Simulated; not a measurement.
# BSi3H9O: results and run times by method

BSi3H9O (SMILES B[Si](O)([SiH3])[SiH3]) has 14 atoms, and is taken here as neutral and with spin multiplicity 1. A run at the CCSD(T)/def2-SVP level (127 basis functions) finished in 6.3 s, on 2 threads of an Intel Xeon 6975P-C (Granite Rapids). Every run below took under ten seconds.

Neighbour distances include: Si–Si 2.36 to 2.38 Å, Si–O 1.69 Å, B–Si 1.99 Å, Si–H 1.49 to 1.50 Å. Single points, run with an electronic-structure code. Hardware for each run: 2 threads of an Intel Xeon 6975P-C (Granite Rapids).
- MP2 (def2-TZVPP, 314 functions; 17 frozen orbitals): 7.2 s; energy −972.37936 hartree, correlation energy −0.71701 hartree
- CCSD(T) (def2-SVP, 127 functions; 17 frozen orbitals): 6.3 s; energy −971.89157 hartree, correlation energy −0.66692 hartree

No cost ratio is given, since the runs differ in settings.

Another geometry was used too. Neighbour distances include: Si–Si 2.33 to 2.35 Å, Si–O 1.66 Å, B–Si 1.94 Å, Si–H 1.47 Å. Single point, run with an electronic-structure code. Settings: def2-SVP (127 functions); no search from other starts. r²SCAN-D4 took 1.4 s on 2 threads of an Intel Xeon 6975P-C (Granite Rapids). Result: energy −973.45216 hartree, HOMO–LUMO gap 3.27 eV.

The CCSD(T)/def2-SVP run was launched with `dft run input.yaml --threads 2 --pin off --max-ram 5220MiB --events-out events.jsonl --progress --plain --runs-dir runs`.

Each time is the wall time of a single run on a host shared with other jobs, which makes it rough. The program was a development build of December 2026, and later builds may differ in speed. Unless noted, its times include a search for a lower state from other starts. The results hold for the settings shown, and need not be converged.
